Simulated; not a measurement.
# How long does CCSD(T) take for C2H4F3GeNSi?

C2H4F3GeNSi (SMILES N#[C][GeH]([SiH3])[C](F)(F)F) has 12 atoms, and is taken here as neutral and with spin multiplicity 1. A run at the CCSD(T)/def2-SVP level (154 basis functions) took 2.7 min, on 2 threads of an Intel Xeon at 2.5 GHz (Skylake/Cascade Lake).

Neighbour distances include: Ge–Si 2.39 Å, Ge–C 1.93 to 2.01 Å, C–F 1.34 to 1.35 Å, C–N 1.16 Å. Single points, run with an electronic-structure code. Each run used 2 threads of an Intel Xeon at 2.5 GHz (Skylake/Cascade Lake).
- MP2 (def2-TZVPP, 332 functions; 20 frozen orbitals): 41 s; energy −2796.93325 hartree, correlation energy −1.61230 hartree
- CCSD(T) (def2-SVP, 154 functions; 20 frozen orbitals): 2.7 min; energy −2795.77822 hartree, correlation energy −1.35606 hartree

No cost ratio is given, since the runs differ in settings.

Another geometry was used too. Neighbour distances include: Ge–Si 2.38 Å, Ge–C 1.92 to 2.02 Å, C–F 1.34 to 1.35 Å, C–N 1.15 Å. Single point, computed with an electronic-structure code. Settings: def2-SVP (154 functions); no search from other starts. r²SCAN-D4 took 5.1 s on 2 threads of an Intel Xeon at 2.5 GHz (Skylake/Cascade Lake). Result: energy −2798.46177 hartree, HOMO–LUMO gap 6.33 eV.

The CCSD(T)/def2-SVP run was launched with `dft run input.yaml --threads 2 --pin off --max-ram 5220MiB --events-out events.jsonl --progress --plain --runs-dir runs`.

Times are wall-clock times, each measured once on a shared host, where other jobs can slow it. The program was a development build of December 2026, and later builds may differ in speed. Unless noted, its times include a search for a lower state from other starts. The results hold for the settings shown, and need not be converged.
